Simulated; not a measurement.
# Timings for C5H7FN2O: r²SCAN, CCSD(T) and more

C5H7FN2O (SMILES Cc1nc(CCF)no1) has 16 atoms, and is taken here as neutral and with spin multiplicity 1. A run at the CCSD(T)/def2-SVP level (161 basis functions) took 88 s, on 4 threads of an Arm Neoverse V1. Every run below took under five minutes.

Neighbour distances include: C–F 1.38 Å, N–O 1.39 Å, C–O 1.34 Å, C–N 1.30 to 1.38 Å. Single points, computed with an electronic-structure code. Each one ran with 4 threads of an Arm Neoverse V1.

| Method | Basis | Energy (hartree) | Correlation energy (hartree) | Wall time | Notes |
| --- | --- | --- | --- | --- | --- |
| MP2 | def2-TZVPP (377 functions) | −478.45711 | −1.69180 | 15 s | 9 frozen orbitals |
| CCSD(T) | def2-SVP (161 functions) | −477.66583 | −1.46130 | 88 s | 9 frozen orbitals |

No ratio is drawn from the two times, since the runs differ in settings.

Another geometry was used too. Neighbour distances include: C–F 1.37 Å, N–O 1.36 Å, C–O 1.34 Å, C–N 1.30 to 1.37 Å. Single point, computed with an electronic-structure code. Settings: def2-SVP (161 functions); no search from other starts. r²SCAN-D4 took 2.7 s on 4 threads of an Arm Neoverse V1. Result: energy −478.66992 hartree.

The CCSD(T)/def2-SVP run was launched with `dft run input.yaml --threads 4 --pin off --max-ram 7830MiB --events-out events.jsonl --progress --plain --runs-dir runs`.

Times are wall-clock times, each measured once on a host shared with other jobs, which makes it rough. The program was a development build of December 2026, and later builds may differ in speed. Unless noted, its times include a search for a lower state from other starts. The results hold for the settings shown, and need not be converged.
